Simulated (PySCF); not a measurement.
How long does PBE0 take for C4H7F3O2?

C4H7F3O2 (SMILES COCOCC(F)(F)F) has 16 atoms, and is taken here as neutral and with spin multiplicity 1. A TDDFT calculation at the PBE0/def2-SVPD level (251 basis functions) took 23 s in PySCF, on 1 thread of an AMD EPYC 9R45 (Zen 5). Every run below took under a minute.

Neighbour distances: C–F 1.34 Å, C–O 1.39 to 1.42 Å, C–C 1.53 Å, C–H 1.09 to 1.10 Å. TDDFT calculations with polarisability, run with PySCF 2.14.0 (with in-house routines). Settings: density fitting. Hardware for each run: 1 thread of an AMD EPYC 9R45 (Zen 5).

Method   Basis                      Lowest singlet excitation (eV)  HOMO–LUMO gap (eV)  Wall time  Notes
LDA      6-31G* (140 functions)     7.82                            7.62                13 s       6 singlets and 2 triplets; Tamm–Dancoff; also fields on a grid
HCTH407  IGLO-II (240 functions)    7.25                            7.21                15 s       6 singlets and 2 triplets; continuum solvent, benzene
PBE0     def2-SVPD (251 functions)  7.77                            8.98                23 s       6 singlets and 2 triplets

No ratio to LDA/6-31G* is drawn for PBE0/def2-SVPD, since the runs differ in settings.

Times are wall-clock times, each measured once on a host shared with other jobs, which makes it rough. Results belong to these settings; their convergence is not shown here.
